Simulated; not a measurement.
# What HF and r²SCAN cost for C3H10NPSi

C3H10NPSi (SMILES C=C[SiH](P)NC) has 16 atoms, and is taken here as neutral and with spin multiplicity 1. A run at the r²SCAN-D4/def2-SVP level (142 basis functions) took 1.5 s, on 4 threads of an Arm Neoverse V2. Every run below took under ten seconds.

Neighbour distances include: Si–P 2.25 Å, Si–N 1.72 Å, Si–C 1.89 Å, C–N 1.44 Å. Single points, run with an electronic-structure code. Hardware for each run: 4 threads of an Arm Neoverse V2.
- r²SCAN-D4 (def2-SVP, 142 functions; no search from other starts): 1.5 s; energy −805.44213 hartree
- HF (STO-3G, 48 functions): 0.14 s; energy −794.28135 hartree

No cost ratio is given, since the runs differ in settings.

The r²SCAN-D4/def2-SVP run was launched with `dft run input.yaml --threads 4 --pin off --max-ram 7830MiB --events-out events.jsonl --progress --plain --runs-dir runs`.

Each time is the wall time of a single run on a host shared with other jobs, which makes it rough. The program was a development build of December 2026, and later builds may differ in speed. Unless noted, its times include a search for a lower state from other starts. The results hold for the settings shown, and need not be converged.
